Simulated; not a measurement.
# GaSiNH2ClF at 2 levels of theory: results, times and hardware

GaSiNH2ClF has 7 atoms, and is taken here as neutral and with spin multiplicity 1. A run at the r²SCAN-D4/def2-SVP level (106 basis functions) needed 1.2 s, on 2 threads of an Intel Xeon 6975P-C (Granite Rapids).

Neighbour distances include: Ga–Cl 2.25 Å, Ga–Si 2.89 Å, Ga–F 1.75 Å, Ga–N 1.95 Å. Single points, run with an electronic-structure code. Hardware for each run: 2 threads of an Intel Xeon 6975P-C (Granite Rapids).
- r²SCAN-D4 (def2-SVP, 106 functions; no search from other starts): 1.2 s; energy −2829.72287 hartree, HOMO–LUMO gap 3.98 eV
- HF (STO-3G, 48 functions): 0.20 s; energy −2794.10587 hartree

No ratio is drawn from the two times, since the runs differ in settings.

The r²SCAN-D4/def2-SVP run was launched with `dft run input.yaml --threads 2 --pin off --max-ram 4350MiB --events-out events.jsonl --progress --plain --runs-dir runs`.

Times are wall-clock times, each measured once on a host shared with other jobs, which makes it rough. The program was a development build of December 2026, and later builds may differ in speed. Unless noted, its times include a search for a lower state from other starts. The results hold for the settings shown, and need not be converged.
